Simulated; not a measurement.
# The cost of calculations on RuOF2

RuOF2 has 4 atoms, and is taken here as neutral and with spin multiplicity 1. A run at the CCSDT(Q)/def2-SVP level (73 basis functions) finished in 55 s, on one NVIDIA H100 GPU and 2 threads of an AMD EPYC 7R13 (Zen 3).

Neighbour distances: Ru–F 1.83 Å, Ru–O 1.59 Å. Single points, computed with an electronic-structure code. Settings: def2-SVP (73 functions); core potential.

| Method | Energy (hartree) | Correlation energy (hartree) | Wall time | Hardware | Notes |
| --- | --- | --- | --- | --- | --- |
| PBE | −369.37103 | – | 27 s | 1 thread, AMD EPYC 7R13 (Zen 3) | unrestricted |
| revPBE | −369.57287 | – | 28 s | 1 thread, AMD EPYC 7R13 (Zen 3) | unrestricted |
| r²SCAN | −369.50927 | – | 82 s | 1 thread, AMD EPYC 7R13 (Zen 3) | unrestricted |
| HF | −367.53747 | – | 18 s | 1 thread, AMD EPYC 7R13 (Zen 3) | unrestricted |
| B3LYP | −369.60248 | – | 19 s | 1 thread, AMD EPYC 7R13 (Zen 3) | unrestricted |
| PBE0 | −369.28265 | – | 16 s | 1 thread, AMD EPYC 7R13 (Zen 3) | unrestricted |
| ωB97M-V | −369.39752 | – | 47 s | 1 thread, AMD EPYC 7R13 (Zen 3) | unrestricted |
| B2PLYP | −369.16200 | – | 21 s | 1 thread, AMD EPYC 7R13 (Zen 3) | 7 frozen orbitals; unrestricted |
| RPA@PBE | −368.65128 | −1.22524 | 41 s | 1 thread, AMD EPYC 7R13 (Zen 3) | 7 frozen orbitals; unrestricted |
| CCSD(T) | −368.37750 | −0.86091 | 11 s | 1 thread, AMD EPYC 7R13 (Zen 3) | 7 frozen orbitals |
| CCSDT(Q) | −368.38281 | −0.86620 | 55 s | 1 × NVIDIA H100 + 2 threads, AMD EPYC 7R13 (Zen 3) | 7 frozen orbitals |

No ratio to PBE is drawn for the higher levels, because of different hardware or settings or searches for a lower state. ⟨S²⟩ of the unrestricted determinant reaches 1.06, against 0.00 for a pure spin state. CCSDT(Q) lies 5.31 millihartree below CCSD(T).

The CCSDT(Q) run was launched with `dft run in.yaml --threads 2 --pin off --events-out ev --progress --plain --max-ram 24576MiB --backend cuda --devices 0, --max-vram 18GiB`.

Each time is the wall time of a single run on a shared host, where other jobs can slow it. Other jobs may have used the GPU too. The times of the program are those of a development build of December 2026. Unless noted, its times include a search for a lower state from other starts. Results belong to these settings; their convergence is not shown here.
